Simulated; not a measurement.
# What PBE and RPA@PBE cost for Mn3

Mn3 has 3 atoms, and is taken here with a charge of −1 and with spin multiplicity 11, which need not be its ground state. A run at the RPA@PBE/def2-TZVPD level (144 basis functions) finished in 43 s, on 4 threads of an Arm Neoverse V2, building on an earlier run.

Neighbour distances: Mn–Mn 2.57 to 2.61 Å. Single points, computed with an electronic-structure code. Settings: unrestricted; no search from other starts. Hardware for each run: 4 threads of an Arm Neoverse V2.

| Method | Basis | Energy (hartree) | Correlation energy (hartree) | Wall time | Notes |
| --- | --- | --- | --- | --- | --- |
| PBE-D4 | def2-TZVPD (144 functions) | −3452.25858 | – | 29 s | started from an earlier run |
| revPBE-D4 | def2-TZVPD (144 functions) | −3452.66206 | – | 22 s | started from an earlier run |
| r²SCAN-D4 | def2-TZVPD (144 functions) | −3452.89255 | – | 28 s | started from an earlier run |
| HF | STO-3G (54 functions) | −3412.80219 | – | 3.9 s |  |
| CAM-B3LYP-D4 | def2-TZVPD (144 functions) | −3453.08095 | – | 55 s | started from an earlier run |
| PBE0-D4 | def2-TZVPD (144 functions) | −3452.27551 | – | 41 s | started from an earlier run |
| r²SCAN0-D4 | def2-TZVPD (144 functions) | −3452.79019 | – | 38 s | started from an earlier run |
| B2PLYP | def2-TZVPD (144 functions) | −3452.29074 | – | 49 s | 15 frozen orbitals; started from an earlier run |
| MP2 | def2-TZVPD (144 functions) | −3450.43496 | −1.09417 | 27 s | 15 frozen orbitals; started from an earlier run |
| RPA@PBE | def2-TZVPD (144 functions) | −3450.98234 | −2.07043 | 43 s | 15 frozen orbitals; started from an earlier run |

No ratio to PBE-D4/def2-TZVPD is drawn for the higher levels, because of a start from an earlier run. The highest filled level lies above zero in at least one run, where the extra charge is then held only by the finite basis. ⟨S²⟩ of the unrestricted determinant reaches 33.83, against 30.00 for a pure spin state.

The RPA@PBE/def2-TZVPD run was launched with `dft run in.yaml --threads 4 --pin off --events-out ev --progress --plain --max-ram 3916MiB`.

Times are wall-clock times, each measured once on a host shared with other jobs, which makes it rough. The times of the program are those of a development build of December 2026. Results belong to these settings; their convergence is not shown here.
